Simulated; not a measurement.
How long does CCSD(T) take for CH6CaOSi?

CH6CaOSi (SMILES [CH3][Ca][O][SiH3]) has 10 atoms, and is taken here as neutral and with spin multiplicity 1. A run at the CCSD(T)/def2-SVP level (100 basis functions) finished in 6.9 s, on 2 threads of an Arm Neoverse V1. Every run below took under ten seconds.

Neighbour distances include: Ca–O 2.05 Å, Ca–C 2.40 Å, Si–O 1.64 Å, Si–H 1.50 Å. Single points, computed with an electronic-structure code. Each run used 2 threads of an Arm Neoverse V1.

Method   Basis                       Energy (hartree)  Correlation energy (hartree)  HOMO–LUMO gap (eV)  Dipole (D)  Wall time  Notes
PBE0     def2-TZVPD (210 functions)  −1083.71332       –                             4.15                4.52        6.9 s      also forces
MP2      def2-TZVPP (224 functions)  −1082.81657       −0.76770                      –                   –           4.2 s      12 frozen orbitals
CCSD(T)  def2-SVP (100 functions)    −1082.35133       −0.62871                      –                   –           6.9 s      12 frozen orbitals

No ratio to PBE0/def2-TZVPD is drawn for MP2/def2-TZVPP or CCSD(T)/def2-SVP, since the runs differ in settings.

The CCSD(T)/def2-SVP run was launched with:
    dft run input.yaml --threads 2 --pin off --max-ram 4350MiB --events-out events.jsonl --progress --plain --runs-dir runs

Times are wall-clock times, each measured once on a host shared with other jobs, which makes it rough. The times of the program are those of a development build of December 2026. Unless noted, its times include a search for a lower state from other starts. The results hold for the settings shown, and need not be converged.
